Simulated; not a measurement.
# C5H9BS at 3 levels of theory: results, times and hardware

C5H9BS (SMILES CBC1=CSCC1) has 16 atoms, and is taken here as neutral and with spin multiplicity 1. A run at the CCSD(T)/def2-SVP level (147 basis functions) took 26 s, on 4 threads of an Arm Neoverse V2. Every run below took under a minute.

Neighbour distances include: C–S 1.74 to 1.85 Å, C–C 1.37 to 1.53 Å, B–C 1.53 to 1.57 Å, C–H 1.09 to 1.11 Å. Single points, run with an electronic-structure code. Hardware for each run: 4 threads of an Arm Neoverse V2.

| Method | Basis | Energy (hartree) | Correlation energy (hartree) | Wall time | Notes |
| --- | --- | --- | --- | --- | --- |
| MP2 | def2-TZVPP (354 functions) | −617.97849 | −1.10545 | 9.9 s | 11 frozen orbitals |
| CCSD(T) | def2-SVP (147 functions) | −617.50052 | −1.00622 | 26 s | 11 frozen orbitals |

No cost ratio is given, since the runs differ in settings.

Another geometry was used too. Neighbour distances include: C–S 1.73 to 1.83 Å, C–C 1.35 to 1.53 Å, B–C 1.53 to 1.58 Å, C–H 1.07 to 1.09 Å. Single point, computed with an electronic-structure code. Settings: def2-SVP (147 functions); no search from other starts. r²SCAN-D4 took 1.8 s on 4 threads of an Arm Neoverse V2. Result: energy −618.52814 hartree.

The CCSD(T)/def2-SVP run was launched with `dft run input.yaml --threads 4 --pin off --max-ram 7830MiB --events-out events.jsonl --progress --plain --runs-dir runs`.

Each time is the wall time of a single run on a host shared with other jobs, which makes it rough. The program was a development build of December 2026, and later builds may differ in speed. Unless noted, its times include a search for a lower state from other starts. Results belong to these settings; their convergence is not shown here.
